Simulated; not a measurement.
# Timings for CdSnSb2: PBE, HSE06 and more

The system is a crystal of composition CdSnSb2. A run at the HSE06 level (8 atoms, 4×4×4 k mesh) finished in 5.8 min, on one NVIDIA H100 GPU and 2 threads of an AMD EPYC 7R13 (Zen 3). Every run below took under ten minutes.

Cell: 8 atoms, space group R3m, edges of 15.284 Å, angles of 17.6°, 35.68 Å³ per atom. Single points with forces, stress and bands on a path, run with an electronic-structure code. Settings: no spin polarisation.

| Method | Basis | k mesh | Gap (eV) | Pressure (GPa) | Largest force (eV/Å) | Wall time | Hardware | Notes |
| --- | --- | --- | --- | --- | --- | --- | --- | --- |
| PBE | PAW, 420 eV | 6×6×6 | none | 1.2 | 0.157 | 57 s | 2 threads, AMD EPYC 7R13 (Zen 3) |  |
| r²SCAN | PAW, 500 eV | 6×6×6 | none | 0.0 | 0.002 | 62 s | 2 threads, AMD EPYC 7R13 (Zen 3) |  |
| HSE06 | PAW, 420 eV | 4×4×4 | none | 0.0 | 0.155 | 5.8 min | 1 × NVIDIA H100 + 2 threads, AMD EPYC 7R13 (Zen 3) | also fields on a grid |

No ratio to PBE is drawn for r²SCAN or HSE06, since the runs differ in hardware or settings.

Starting cell: 8 atoms, space group R3m, edges of 15.431 Å, angles of 17.6°, 36.84 Å³ per atom. Relaxation of cell and atoms, computed with an electronic-structure code. Settings: plane waves to 500 eV with PAW; a 6×6×6 k mesh; no spin polarisation. r²SCAN took 4.3 min on 2 threads of an AMD EPYC 7R13 (Zen 3). Result: relaxed volume 35.68 Å³/atom, no gap.

The r²SCAN (relaxation) run was launched with `dft run input.yaml --threads 2 --pin off --max-ram 29491MiB --backend cpu --events-out ev --progress --plain --runs-dir out`.

Each time is the wall time of a single run on a host shared with other jobs, which makes it rough. Other jobs may have used the GPU too. The times of the program are those of a development build of December 2026. The results hold for the settings shown, and need not be converged.
